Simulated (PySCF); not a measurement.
# What HCTH407 and mPW1PW91 cost for C7H11Cl

C7H11Cl (SMILES ClC1C=CCCCC1) has 19 atoms, and is taken here as neutral and with spin multiplicity 1. An NMR calculation at the mPW1PW91/pcSseg-1 level (198 basis functions) took 33 s in PySCF, on 1 thread of an Arm Neoverse V1. Every run below took under a minute.

Neighbour distances: C–Cl 1.81 Å, C–C 1.33 to 1.53 Å, C–H 1.08 to 1.09 Å. NMR calculations, run with PySCF 2.14.0 (with in-house routines). Settings: density fitting. Each one ran with 1 thread of an Arm Neoverse V1.

| Method | Basis | Mean C shielding (ppm) | Mean H shielding (ppm) | HOMO–LUMO gap (eV) | Wall time | Notes |
| --- | --- | --- | --- | --- | --- | --- |
| HCTH407 | 6-31G* (138 functions) | 130.5 | 29.31 | 5.02 | 34 s |  |
| mPW1PW91 | pcSseg-1 (198 functions) | 118.3 | 28.60 | 7.10 | 33 s | continuum solvent, water |

No cost ratio is given, since the runs differ in settings.

Times are wall-clock times, each measured once on a host shared with other jobs, which makes it rough. The results hold for the settings shown, and need not be converged.
